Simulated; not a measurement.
# C2H8SiSn: results and run times by method

C2H8SiSn (SMILES C1[CH2][SnH2][SiH2]1) has 12 atoms, and is taken here as neutral and with spin multiplicity 1. A run at the CCSD(T)/def2-TZVPP level (266 basis functions) needed 4.1 min, on 4 threads of an Arm Neoverse V1.

Neighbour distances include: Sn–Si 2.55 Å, Sn–C 2.19 Å, Si–C 1.90 Å, C–C 1.54 Å. Single points, computed with an electronic-structure code. Settings: core potential. Hardware for each run: 4 threads of an Arm Neoverse V1.

| Method | Basis | Energy (hartree) | Correlation energy (hartree) | HOMO–LUMO gap (eV) | Dipole (D) | Wall time | Notes |
| --- | --- | --- | --- | --- | --- | --- | --- |
| PBE-D4 | def2-TZVPP (266 functions) | −584.55725 | – | 4.81 | 0.77 | 3.0 s | also forces |
| r²SCAN-D4 | def2-TZVPP (266 functions) | −584.82492 | – | 5.31 | 0.75 | 6.0 s | also forces |
| PBE0-D4 | def2-TZVPP (266 functions) | −584.61322 | – | 6.56 | – | 3.5 s |  |
| ωB97M-V | def2-TZVPP (266 functions) | −584.69251 | – | 10.02 | 0.58 | 14 s | also forces |
| ωB97X-V | def2-TZVPP (266 functions) | −584.73611 | – | 10.51 | – | 9.5 s |  |
| B2PLYP | def2-TZVPP (266 functions) | −584.40545 | – | – | – | 7.0 s | 11 frozen orbitals |
| MP2 | def2-QZVPP (506 functions) | −583.73803 | −1.05221 | – | – | 31 s | 11 frozen orbitals |
| CCSD(T) | def2-TZVPP (266 functions) | −583.55315 | −0.88143 | – | – | 4.1 min | 11 frozen orbitals |

With matching settings and hardware, r²SCAN-D4/def2-TZVPP took about 2.0 times as long as PBE-D4/def2-TZVPP, and ωB97M-V/def2-TZVPP about 4.7 times. No ratio to PBE-D4/def2-TZVPP is drawn for the other higher levels, since the runs differ in settings.

The CCSD(T)/def2-TZVPP run was launched with `dft run in.yaml --threads 4 --pin off --events-out ev --progress --plain --max-ram 10444MiB`.

Each time is the wall time of a single run on a shared host, where other jobs can slow it. The times of the program are those of a development build of December 2026. Unless noted, its times include a search for a lower state from other starts. The results hold for the settings shown, and need not be converged.
